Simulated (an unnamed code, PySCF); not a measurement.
# Timings for C4H7NO: PBE, CCSD(T) and more

C4H7NO (SMILES CCOCC#N) has 13 atoms, and is taken here as neutral and with spin multiplicity 1. A run at the CCSD(T)/def2-TZVPP level (284 basis functions) needed 15 s in the unnamed code, on one NVIDIA H100 GPU and 2 threads of an AMD EPYC 7R13 (Zen 3).

Neighbour distances: C–O 1.39 to 1.42 Å, C–N 1.15 Å, C–C 1.47 to 1.51 Å, C–H 1.09 to 1.10 Å. Single points, run with the unnamed code. Each run used one NVIDIA H100 GPU and 2 threads of an AMD EPYC 7R13 (Zen 3).

| Method | Basis | Energy (hartree) | Correlation energy (hartree) | HOMO–LUMO gap (eV) | Dipole (D) | Wall time | Notes |
| --- | --- | --- | --- | --- | --- | --- | --- |
| PBE-D4 | def2-TZVPP (284 functions) | −286.34285 | – | 5.77 | 3.28 | 8.0 s | also forces |
| r²SCAN-D4 | def2-TZVPP (284 functions) | −286.52670 | – | 6.39 | 3.37 | 9.5 s | also forces |
| PBE0-D4 | def2-TZVPP (284 functions) | −286.35966 | – | 8.52 | – | 9.0 s |  |
| ωB97M-V | def2-TZVPP (284 functions) | −286.57697 | – | 12.95 | 3.31 | 13 s | also forces |
| ωB97X-V | def2-TZVPP (284 functions) | −286.60381 | – | 13.27 | – | 10 s |  |
| B2PLYP | def2-TZVPP (284 functions) | −286.46018 | – | – | – | 10 s | 6 frozen orbitals |
| MP2 | def2-QZVPP (552 functions) | −286.11988 | −1.16243 | – | – | 11 s | 6 frozen orbitals |
| CCSD(T) | def2-TZVPP (284 functions) | −286.11680 | −1.17194 | – | – | 15 s | 6 frozen orbitals |

No ratio to PBE-D4/def2-TZVPP is drawn for the higher levels, because of different settings or a GPU on a shared host.

Another geometry was used too. Neighbour distances: C–O 1.40 to 1.42 Å, C–N 1.15 Å, C–C 1.46 to 1.51 Å, C–H 1.09 to 1.10 Å. Single points, computed with the unnamed code. Settings: def2-TZVPP (284 functions). Each one ran with 4 threads of an Arm Neoverse V2.

| Method | Energy (hartree) | Correlation energy (hartree) | HOMO–LUMO gap (eV) | Wall time | Notes |
| --- | --- | --- | --- | --- | --- |
| BLYP-D4 | −286.60773 | – | 5.74 | 2.5 s |  |
| RPA@PBE | −286.62214 | −1.73917 | – | 7.5 s | 6 frozen orbitals |

At the same numerical settings on the same kind of machine, RPA@PBE took about 3.1 times as long as BLYP-D4.

Another geometry was used too. Neighbour distances: C–O 1.41 Å, C–N 1.14 Å, C–C 1.45 to 1.53 Å, C–H 1.09 to 1.10 Å. Single points, computed with PySCF 2.14.0. Settings: def2-SVP (119 functions).

| Method | Energy (hartree) | Correlation energy (hartree) | HOMO–LUMO gap (eV) | Dipole (D) | Notes |
| --- | --- | --- | --- | --- | --- |
| PBE | −286.00158 | – | 5.67 | 4.50 |  |
| r²SCAN | −286.18620 | – | 6.30 | 4.74 |  |
| PBE0 | −286.02477 | – | 8.47 | 4.73 |  |
| B2PLYP | −286.06176 | – | – | – | 6 frozen orbitals |
| CCSD(T) | −285.57476 | −0.96138 | – | – | 6 frozen orbitals |

The CCSD(T)/def2-TZVPP run was launched with `dft run in.yaml --threads 2 --pin off --events-out ev --progress --plain --max-ram 32768MiB --backend cuda --devices 0, --max-vram 18GiB`.

Each time is the wall time of a single run on a shared host, where other jobs can slow it. Other jobs may have used the GPU too. The times of the unnamed code are those of a development build of December 2026. Unless noted, its times include a search for a lower state from other starts. The results hold for the settings shown, and need not be converged.
